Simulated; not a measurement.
# What PBE and MP2 cost for Mn2O4

Mn2O4 has 6 atoms, and is taken here with a charge of +1 and with spin multiplicity 2. A run at the MP2/def2-TZVP level (214 basis functions) needed 28 s, on 4 threads of an Arm Neoverse V2, building on an earlier run. Every run below took under a minute.

Neighbour distances: Mn–Mn 2.43 Å, Mn–O 1.53 to 1.80 Å. Single points, computed with an electronic-structure code. Settings: def2-TZVP (214 functions); unrestricted; no search from other starts; started from an earlier run. Each one ran with 4 threads of an Arm Neoverse V2.

| Method | Energy (hartree) | Correlation energy (hartree) | Wall time | Notes |
| --- | --- | --- | --- | --- |
| PBE-D4 | −2602.08182 | – | 7.5 s | also forces |
| r²SCAN-D4 | −2602.61172 | – | 14 s |  |
| HF | −2598.67051 | – | 30 s |  |
| CAM-B3LYP-D4 | −2602.71289 | – | 17 s |  |
| PBE0-D4 | −2601.94477 | – | 13 s |  |
| PBE-QIDH | −2601.50628 | – | 22 s | 14 frozen orbitals |
| MP2 | −2600.37885 | −1.70832 | 28 s | 14 frozen orbitals |

No ratio to PBE-D4 is drawn for the higher levels, since the runs differ in settings. ⟨S²⟩ of the unrestricted determinant reaches 5.67, against 0.75 for a pure spin state.

The MP2 run was launched with `dft run in.yaml --threads 4 --pin off --events-out ev --progress --plain --max-ram 4787MiB`.

Times are wall-clock times, each measured once on a shared host, where other jobs can slow it. The times of the program are those of a development build of December 2026. The results hold for the settings shown, and need not be converged.
